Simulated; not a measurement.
# The cost of calculations on Ni3Si4

Ni3Si4 has 7 atoms, and is taken here as neutral and with spin multiplicity 1. A run at the PBE0-D4/def2-TZVP level (283 basis functions) needed 19 s, on 4 threads of an Intel Xeon 6975P-C (Granite Rapids), building on an earlier run.

Neighbour distances: Ni–Ni 2.28 Å, Ni–Si 2.08 to 2.30 Å, Si–Si 2.23 to 2.59 Å. Single points, run with an electronic-structure code. Settings: def2-TZVP (283 functions); no search from other starts; started from an earlier run. Hardware for each run: 4 threads of an Intel Xeon 6975P-C (Granite Rapids).

| Method | Energy (hartree) | HOMO–LUMO gap (eV) | Dipole (D) | Wall time | Notes |
| --- | --- | --- | --- | --- | --- |
| PBE-D4 | −5681.88220 | 0.56 | 3.05 | 6.5 s | also forces |
| r²SCAN-D4 | −5682.95194 | 0.67 | – | 10 s |  |
| HF | −5675.68777 | 5.83 | – | 51 s |  |
| PBE0-D4 | −5681.80224 | 1.92 | – | 19 s |  |
| r²SCAN0-D4 | −5682.63452 | 2.00 | – | 15 s |  |

No ratio to PBE-D4 is drawn for r²SCAN-D4, PBE0-D4 or r²SCAN0-D4, since the runs differ in settings.

The PBE0-D4 run was launched with `dft run in.yaml --threads 4 --pin off --events-out ev --progress --plain --max-ram 8704MiB`.

Times are wall-clock times, each measured once on a shared host, where other jobs can slow it. The program was a development build of December 2026, and later builds may differ in speed. The results hold for the settings shown, and need not be converged.
